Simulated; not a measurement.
Timings for C2H6BN: PBE, CCSD(T) and more

C2H6BN has 10 atoms, and is taken here as neutral and with spin multiplicity 1. A run at the CCSD(T)/def2-TZVPP level (208 basis functions) needed 85 s, on 2 threads of an Arm Neoverse V1.

Neighbour distances include: C–C 1.32 Å, B–C 1.35 Å, N–H 1.01 Å, C–H 1.09 Å. No bond of normal length joins C2H3B and NH3, which come within 2.96 Å. Single points, run with an electronic-structure code. Settings: def2-TZVPP (208 functions). Each one ran with 2 threads of an Arm Neoverse V1.

Method     Energy (hartree)  Correlation energy (hartree)  HOMO–LUMO gap (eV)  Wall time  Notes
PBE-D4     −159.15857        –                             –                   2.1 s
r²SCAN-D4  −159.27392        –                             –                   3.9 s
B3LYP-D4   −159.40040        –                             –                   2.5 s
PBE0-D4    −159.17235        –                             3.77                2.5 s
ωB97M-V    −159.29287        –                             –                   8.5 s
CCSD(T)    −159.02115        −0.70714                      –                   85 s       4 frozen orbitals

At the same numerical settings on the same kind of machine, r²SCAN-D4 took about 1.8 times as long as PBE-D4, ωB97M-V about 4.0 times and CCSD(T) about 40 times.

The CCSD(T) run was launched with:
    dft run in.yaml --threads 2 --pin off --events-out ev --progress --plain --max-ram 4352MiB

Each time is the wall time of a single run on a host shared with other jobs, which makes it rough. The program was a development build of December 2026, and later builds may differ in speed. Unless noted, its times include a search for a lower state from other starts. Results belong to these settings; their convergence is not shown here.
